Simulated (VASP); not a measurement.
# The cost of calculations on BeTi6O16

The system is a supercell of composition BeTi6O16 with a charge of −4 per cell. A run at the r²SCANh level (23 atoms, 1×1×1 k mesh) needed 4.5 min in VASP, with 1 MPI rank on an AMD EPYC (Zen 5). Every run below took under five minutes.

Cell: 23 atoms, edges of 7.597, 7.597 and 5.545 Å, angles of 110°, 110° and 90°, 12.17 Å³ per atom. Single points with forces and stress, computed with VASP 6.6.1. Settings: a 1×1×1 k mesh; no spin polarisation. Each one ran with 1 MPI rank on an AMD EPYC (Zen 5).

| Method | Basis | Largest force (eV/Å) | Wall time | Notes |
| --- | --- | --- | --- | --- |
| PBE | PAW (Be, O, Ti_sv), 520 eV | 0.255 | 44 s |  |
| r²SCANh | PAW (Be, O, Ti_sv), 580 eV | 0.381 | 4.5 min | PRECFOCK = Fast; also fields on a grid |

No ratio is drawn from the two times, since the runs differ in settings. The time of r²SCANh includes a first step with PBE, which took 56 s.

Each step of the r²SCANh run was launched with `mpirun -np 1 vasp_gam > vasp.out`.

Each time is the wall time of a single run on a host shared with other jobs, which makes it rough. The 1×1×1 mesh is coarse, and a denser one would cost more. Results belong to these settings; their convergence is not shown here.
